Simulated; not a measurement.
# How long does CCSD(T) take for Sn3Bi2?

Sn3Bi2 has 5 atoms, and is taken here as neutral and with spin multiplicity 5, which need not be its ground state. A run at the CCSD(T)/def2-SVP level (130 basis functions) finished in 2.2 min, on 4 threads of an Intel Xeon at 2.5 GHz, building on an earlier run.

Neighbour distances: Bi–Bi 2.98 Å, Sn–Bi 3.06 to 3.31 Å, Sn–Sn 3.28 Å. Single points, computed with an electronic-structure code. Settings: unrestricted; no search from other starts; core potential; started from an earlier run. Each run used 4 threads of an Intel Xeon at 2.5 GHz.

| Method | Basis | Energy (hartree) | Correlation energy (hartree) | Wall time | Notes |
| --- | --- | --- | --- | --- | --- |
| PBE-D4 | def2-TZVP (250 functions) | −1072.37126 | – | 16 s |  |
| r²SCAN-D4 | def2-TZVP (250 functions) | −1072.73434 | – | 36 s |  |
| B3LYP-D4 | def2-TZVP (250 functions) | −1072.66518 | – | 49 s |  |
| PBE0-D4 | def2-TZVP (250 functions) | −1072.32550 | – | 64 s |  |
| MP2 | def2-TZVP (250 functions) | −1069.05015 | −1.78564 | 1.8 min | 20 frozen orbitals |
| CCSD(T) | def2-SVP (130 functions) | −1067.78005 | −0.54520 | 2.2 min | 20 frozen orbitals |

No ratio to PBE-D4/def2-TZVP is drawn for the higher levels, because of different settings or a start from an earlier run. ⟨S²⟩ of the unrestricted determinant reaches 6.17, against 6.00 for a pure spin state.

The CCSD(T)/def2-SVP run was launched with `dft run in.yaml --threads 4 --pin off --events-out ev --progress --plain --max-ram 4787MiB`.

Times are wall-clock times, each measured once on a host shared with other jobs, which makes it rough. The times of the program are those of a development build of December 2026. The results hold for the settings shown, and need not be converged.
